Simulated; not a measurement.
# Timings for CH5BN: PBE, CCSD(T) and more

CH5BN has 8 atoms, and is taken here as neutral and with spin multiplicity 2. A run at the CCSD(T)/def2-TZVPP level (163 basis functions) took 78 s, on 2 threads of an Intel Xeon Platinum 8259CL (Cascade Lake). Every run below took under five minutes.

Neighbour distances include: C–N 1.23 Å, B–C 1.68 Å, N–H 1.02 Å, C–H 1.09 Å. Single points, computed with an electronic-structure code. Settings: def2-TZVPP (163 functions); unrestricted. Hardware for each run: 2 threads of an Intel Xeon Platinum 8259CL (Cascade Lake).

| Method | Energy (hartree) | Correlation energy (hartree) | Wall time | Notes |
| --- | --- | --- | --- | --- |
| PBE-D4 | −120.49726 | – | 3.1 s |  |
| r²SCAN-D4 | −120.58441 | – | 6.5 s |  |
| B3LYP-D4 | −120.67439 | – | 3.5 s |  |
| PBE0-D4 | −120.50367 | – | 3.9 s |  |
| ωB97M-V | −120.58409 | – | 11 s |  |
| CCSD(T) | −120.38044 | −0.53806 | 78 s | 3 frozen orbitals |

No ratio to PBE-D4 is drawn for the higher levels, because of different settings or searches for a lower state.

The CCSD(T) run was launched with `dft run in.yaml --threads 2 --pin off --events-out ev --progress --plain --max-ram 4352MiB`.

Each time is the wall time of a single run on a host shared with other jobs, which makes it rough. The times of the program are those of a development build of December 2026. Unless noted, its times include a search for a lower state from other starts. The results hold for the settings shown, and need not be converged.
